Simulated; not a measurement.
# C4H5BrF2: results and run times by method

C4H5BrF2 (SMILES C=CCC(F)(F)Br) has 12 atoms, and is taken here as neutral and with spin multiplicity 1. A run at the CCSD(T)/def2-SVP level (141 basis functions) needed 44 s, on 4 threads of an Arm Neoverse V1. Every run below took under a minute.

Neighbour distances: C–Br 1.98 Å, C–F 1.34 Å, C–C 1.33 to 1.52 Å, C–H 1.09 to 1.10 Å. Single points, run with an electronic-structure code. Each one ran with 4 threads of an Arm Neoverse V1.
- MP2 (def2-TZVPP, 304 functions; 15 frozen orbitals): 9.6 s; energy −2927.22598 hartree, correlation energy −1.42795 hartree
- CCSD(T) (def2-SVP, 141 functions; 15 frozen orbitals): 44 s; energy −2926.27306 hartree, correlation energy −1.21483 hartree

No cost ratio is given, since the runs differ in settings.

Another geometry was used too. Neighbour distances: C–Br 1.97 Å, C–F 1.34 Å, C–C 1.32 to 1.52 Å, C–H 1.08 to 1.10 Å. Single point, computed with an electronic-structure code. Settings: def2-SVP (141 functions); no search from other starts. r²SCAN-D4 took 2.2 s on 4 threads of an Arm Neoverse V1. Result: energy −2928.48896 hartree.

The CCSD(T)/def2-SVP run was launched with `dft run input.yaml --threads 4 --pin off --max-ram 7830MiB --events-out events.jsonl --progress --plain --runs-dir runs`.

Each time is the wall time of a single run on a host shared with other jobs, which makes it rough. The program was a development build of December 2026, and later builds may differ in speed. Unless noted, its times include a search for a lower state from other starts. Results belong to these settings; their convergence is not shown here.
